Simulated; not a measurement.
CH7InO2SSi: results and run times by method

CH7InO2SSi has 13 atoms, and is taken here with a charge of +1 and with spin multiplicity 2. A run at the CCSD(T)/def2-TZVPP level (325 basis functions) needed 5.1 min, on one NVIDIA H100 GPU and 2 threads of an AMD EPYC 7R13 (Zen 3). Every run below took under ten minutes.

Neighbour distances include: In–S 2.35 Å, In–O 1.97 to 1.98 Å, Si–O 1.63 Å, C–O 1.41 Å. Single points, run with an electronic-structure code. Settings: unrestricted; core potential. Hardware for each run: one NVIDIA H100 GPU and 2 threads of an AMD EPYC 7R13 (Zen 3).

Method     Basis                       Energy (hartree)  Correlation energy (hartree)  Wall time  Notes
PBE-D4     def2-TZVPP (325 functions)  −1069.91567       –                             34 s
r²SCAN-D4  def2-TZVPP (325 functions)  −1070.36303       –                             37 s
B3LYP-D4   def2-TZVPP (325 functions)  −1070.55752       –                             30 s
PBE0-D4    def2-TZVPP (325 functions)  −1069.95867       –                             20 s
ωB97M-V    def2-TZVPP (325 functions)  −1070.24379       –                             37 s
B2PLYP     def2-TZVPP (325 functions)  −1069.81906       –                             19 s       17 frozen orbitals
MP2        def2-QZVPP (603 functions)  −1068.69084       −1.42940                      40 s       17 frozen orbitals
CCSD(T)    def2-TZVPP (325 functions)  −1068.50432       −1.27503                      5.1 min    17 frozen orbitals

No ratio to PBE-D4/def2-TZVPP is drawn for the higher levels, because of different settings or searches for a lower state.

The CCSD(T)/def2-TZVPP run was launched with:
    dft run in.yaml --threads 2 --pin off --events-out ev --progress --plain --max-ram 32768MiB --backend cuda --devices 0, --max-vram 18GiB

Times are wall-clock times, each measured once on a host shared with other jobs, which makes it rough. Other jobs may have used the GPU too. The program was a development build of December 2026, and later builds may differ in speed. Unless noted, its times include a search for a lower state from other starts. The results hold for the settings shown, and need not be converged.
